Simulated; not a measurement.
# Mo4 at 9 levels of theory: results, times and hardware

Mo4 has 4 atoms, and is taken here with a charge of +1 and with spin multiplicity 4, which need not be its ground state. A run at the RPA@PBE/def2-TZVP level (160 basis functions) took 7.0 s, on 4 threads of an Intel Xeon Platinum 8488C (Sapphire Rapids), building on an earlier run. Every run below took under a minute.

Neighbour distances: Mo–Mo 2.13 to 2.59 Å. Single points, run with an electronic-structure code. Settings: unrestricted; no search from other starts. Each one ran with 4 threads of an Intel Xeon Platinum 8488C (Sapphire Rapids).

| Method | Basis | Energy (hartree) | Correlation energy (hartree) | Wall time | Notes |
| --- | --- | --- | --- | --- | --- |
| LDA | def2-TZVP (160 functions) | −272.08153 | – | 1.9 s | core potential; started from an earlier run |
| PBE-D4 | def2-TZVP (160 functions) | −272.67186 | – | 3.9 s | core potential; started from an earlier run |
| r²SCAN-D4 | def2-TZVP (160 functions) | −272.64088 | – | 18 s | core potential; started from an earlier run |
| HF | STO-3G (108 functions) | −15743.68177 | – | 12 s |  |
| B3LYP-D4 | def2-TZVP (160 functions) | −272.57308 | – | 13 s | core potential; started from an earlier run |
| PBE0-D4 | def2-TZVP (160 functions) | −272.42610 | – | 13 s | core potential; started from an earlier run |
| ωB97M-V | def2-TZVP (160 functions) | −272.01811 | – | 52 s | core potential; started from an earlier run |
| MP2 | def2-TZVP (160 functions) | −271.22798 | −1.51086 | 7.5 s | no frozen orbitals; core potential; started from an earlier run |
| RPA@PBE | def2-TZVP (160 functions) | −271.92787 | −2.49102 | 7.0 s | no frozen orbitals; core potential; started from an earlier run |

No ratio to PBE-D4/def2-TZVP is drawn for the higher levels, because of a start from an earlier run. ⟨S²⟩ of the unrestricted determinant reaches 9.96, against 3.75 for a pure spin state.

The RPA@PBE/def2-TZVP run was launched with `dft run in.yaml --threads 4 --pin off --events-out ev --progress --plain --max-ram 3916MiB`.

Times are wall-clock times, each measured once on a host shared with other jobs, which makes it rough. The times of the program are those of a development build of December 2026. The results hold for the settings shown, and need not be converged.
